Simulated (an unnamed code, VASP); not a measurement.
Y2Si10: results and run times by method

The system is an interface cell of composition Y2Si10. A relaxation of the atoms and part of the cell at the r²SCAN level (12 atoms, 9×9×2 k mesh) needed 79 s in the unnamed code, on 8 threads of an Intel Xeon at 2.7 GHz.

Cell: 12 atoms, edges of 3.820, 3.820 and 18.241 Å, angles of 90°, 90° and 120°. Single point with forces and stress, computed with VASP 6.6.1. Settings: plane waves to 400 eV with PAW (Si, Y_sv); a 9×9×2 k mesh; no spin polarisation; LDA. Result: no gap.

Another structure of this composition, at the start: 12 atoms, edges of 3.849, 3.849 and 17.891 Å, angles of 90°, 90° and 120°. Relaxation of the atoms and part of the cell, run with the unnamed code. Further output: populations and fields on a grid. Settings: plane waves to 500 eV with PAW; a 9×9×2 k mesh; no spin polarisation. r²SCAN took 79 s on 8 threads of an Intel Xeon at 2.7 GHz. Result: no gap.

The r²SCAN run was launched with:
    dft run input.yaml --threads 8 --pin off --max-ram 20480MiB --backend cpu --events-out ev --progress --plain --runs-dir out

Times are wall-clock times, each measured once on a shared host, where other jobs can slow it. The times of the unnamed code are those of a development build of December 2026. Results belong to these settings; their convergence is not shown here.
